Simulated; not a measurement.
# What BLYP and CCSD(T) cost for C2H7AlOS

C2H7AlOS has 12 atoms, and is taken here as neutral and with spin multiplicity 1. A run at the CCSD(T)/def2-TZVPP level (275 basis functions) finished in 5.4 min, on 4 threads of an Arm Neoverse N1. Every run below took under ten minutes.

Neighbour distances include: Al–S 2.43 Å, C–S 2.03 Å, Al–C 1.98 Å, C–O 1.36 Å. Single points, computed with an electronic-structure code. Hardware for each run: 4 threads of an Arm Neoverse N1.

| Method | Basis | Energy (hartree) | Correlation energy (hartree) | HOMO–LUMO gap (eV) | Dipole (D) | Wall time | Notes |
| --- | --- | --- | --- | --- | --- | --- | --- |
| BLYP-D4 | def2-TZVPP (275 functions) | −796.30016 | – | 4.44 | – | 4.1 s |  |
| revPBE-D4 | def2-TZVPP (275 functions) | −796.19513 | – | 4.49 | – | 4.1 s |  |
| B97M-V | def2-TZVPP (275 functions) | −796.16432 | – | 5.00 | – | 18 s |  |
| r²SCAN-D4 | def2-TZVPP (275 functions) | −796.20187 | – | 4.92 | 2.86 | 10 s | also forces |
| HSE06-D4 | def2-TZVPP (275 functions) | −795.89174 | – | 5.80 | – | 7.0 s |  |
| PBE0-D4 | def2-TZVPP (275 functions) | −795.91405 | – | 6.58 | – | 6.5 s |  |
| ωB97X-V | def2-TZVPP (275 functions) | −796.18901 | – | 10.91 | – | 16 s |  |
| PBE-QIDH | def2-TZVPP (275 functions) | −795.70900 | – | – | – | 12 s | 13 frozen orbitals |
| MP2 | def2-QZVPP (521 functions) | −795.12410 | −0.91796 | – | – | 48 s | 13 frozen orbitals |
| RPA@PBE | def2-TZVPP (275 functions) | −795.54948 | −1.43402 | – | – | 11 s | 13 frozen orbitals |
| CCSD(T) | def2-TZVPP (275 functions) | −795.12363 | −0.94297 | – | – | 5.4 min | 13 frozen orbitals |

On like hardware and at like settings, PBE-QIDH/def2-TZVPP took about 2.8 times as long as BLYP-D4/def2-TZVPP, RPA@PBE/def2-TZVPP about 2.6 times and CCSD(T)/def2-TZVPP about 79 times. No ratio to BLYP-D4/def2-TZVPP is drawn for r²SCAN-D4/def2-TZVPP or MP2/def2-QZVPP, since the runs differ in settings.

The CCSD(T)/def2-TZVPP run was launched with `dft run in.yaml --threads 4 --pin off --events-out ev --progress --plain --max-ram 10444MiB`.

Each time is the wall time of a single run on a shared host, where other jobs can slow it. The times of the program are those of a development build of December 2026. Unless noted, its times include a search for a lower state from other starts. The results hold for the settings shown, and need not be converged.
